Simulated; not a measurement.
# How long does HSE06 take for Mg63Si32?

The system is a supercell of composition Mg63Si32 with a charge of −1 per cell. A run at the HSE06 level (95 atoms, 1×1×1 shifted k mesh) finished in 25 min, on one NVIDIA GB200 GPU and 8 threads of an Arm Neoverse V2.

Cell: 95 atoms, edges of 12.649 Å, angles of 90°, 21.31 Å³ per atom. Single point with forces, populations and analysis of states, run with an electronic-structure code. Settings: plane waves to 420 eV with PAW; a 1×1×1 shifted k mesh; spin-polarised; symmetry off. HSE06 took 25 min on one NVIDIA GB200 GPU and 8 threads of an Arm Neoverse V2. Result: largest force 0.064 eV/Å.

At one k point in this cell, the results of HSE06 may be off.

Starting cell: 95 atoms, edges of 12.649 Å, angles of 90°, 21.31 Å³ per atom. Its atoms' positions may differ from those above. Relaxation of the atoms, computed with an electronic-structure code. Further output: populations. Settings: plane waves to 420 eV with PAW; a 1×1×1 shifted k mesh; spin-polarised; symmetry off. PBEsol took 7.2 s on one NVIDIA GB200 GPU and 8 threads of an Arm Neoverse V2. Result: no gap, net moment 0.40 μB.

The HSE06 run was launched with `dft run in.yaml --threads 8 --pin off --max-ram 118750MiB --runs-dir r --events-out ev --progress --plain --backend cuda --devices 0, --max-vram 170GiB`.

Times are wall-clock times, each measured once on a host shared with other jobs, which makes it rough. Other jobs may have used the GPU too. The times of the program are those of a development build of December 2026. With spin, its times can include a search for a lower state. The 1×1×1 mesh is coarse, and a denser one would cost more. Results belong to these settings; their convergence is not shown here.
